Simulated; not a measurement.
# How long does r²SCAN take for CrB?

The system is a crystal of composition CrB. A relaxation of cell and atoms at the r²SCAN level (4 atoms, 8×8×6 k mesh) finished in 41 s, on 2 threads of an Intel Xeon at 2.5 GHz (Skylake/Cascade Lake).

Starting cell: 4 atoms, space group Cmcm, edges of 4.200, 4.200 and 2.932 Å, angles of 90°, 90° and 138.6°, 8.55 Å³ per atom. Relaxations of cell and atoms, run with an electronic-structure code. Settings: no spin polarisation.

| Method | Basis | k mesh | Relaxed volume (Å³/atom) | Gap (eV) | Wall time | Hardware | Notes |
| --- | --- | --- | --- | --- | --- | --- | --- |
| PBE | PAW, 420 eV | 16×16×14 | 8.35 | none | 2.6 min | 1 thread, Arm Neoverse V1 | also fields on a grid |
| r²SCAN | PAW, 500 eV | 8×8×6 | 8.20 | none | 41 s | 2 threads, Intel Xeon at 2.5 GHz (Skylake/Cascade Lake) |  |

No ratio is drawn from the two times, since the runs differ in hardware and settings.

The r²SCAN run was launched with `dft run input.yaml --threads 2 --pin off --max-ram 5120MiB --backend cpu --events-out ev --progress --plain --runs-dir out`.

Each time is the wall time of a single run on a host shared with other jobs, which makes it rough. The program was a development build of December 2026, and later builds may differ in speed. Results belong to these settings; their convergence is not shown here.
